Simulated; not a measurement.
# SrAl15HO24: results and run times by method

The system is a supercell of composition SrAl15HO24 with a charge of −1 per cell. A run at the HSE06 level (41 atoms, 1×1×1 shifted k mesh) took 70 s, on 8 threads of an Arm Neoverse V1, building on an earlier run. Every run below took under five minutes.

Cell: 41 atoms, edges of 5.181, 10.361 and 10.361 Å, angles of 55.3°, 8.54 Å³ per atom. Single points with forces, run with an electronic-structure code. Settings: a 1×1×1 shifted k mesh; spin-polarised; total moment held. Hardware for each run: 8 threads of an Arm Neoverse V1.

| Method | Basis | Gap (eV) | Largest force (eV/Å) | Net moment (μB) | Wall time | Notes |
| --- | --- | --- | --- | --- | --- | --- |
| LDA | PAW (an earlier set), 420 eV | 1.65 | 0.169 | 1.00 | 7.1 s |  |
| PBE | PAW (an earlier set), 550 eV | 2.17 | 0.007 | 1.00 | 9.0 s |  |
| r²SCAN | PAW (an earlier set), 500 eV | 3.28 | 0.187 | 1.00 | 12 s |  |
| HSE06 | PAW (an earlier set), 420 eV | 4.07 | 0.188 | 1.00 | 70 s | started from an earlier run; also populations, field gradients and analysis of states |

No ratio to PBE is drawn for r²SCAN or HSE06, since the runs differ in settings. The gap is 2.42 eV wider with HSE06 than with LDA.

The HSE06 run was launched with `dft run input.yaml --threads 8 --pin off --max-ram 19783MiB --backend cpu --events-out ev --progress --plain --runs-dir out`.

Times are wall-clock times, each measured once on a host shared with other jobs, which makes it rough. The times of the program are those of a development build of December 2026. With spin, its times can include a search for a lower state. Gaps lie between the cell's highest filled and lowest empty level on the k mesh. The 1×1×1 mesh is coarse, and a denser one would cost more. Results belong to these settings; their convergence is not shown here.
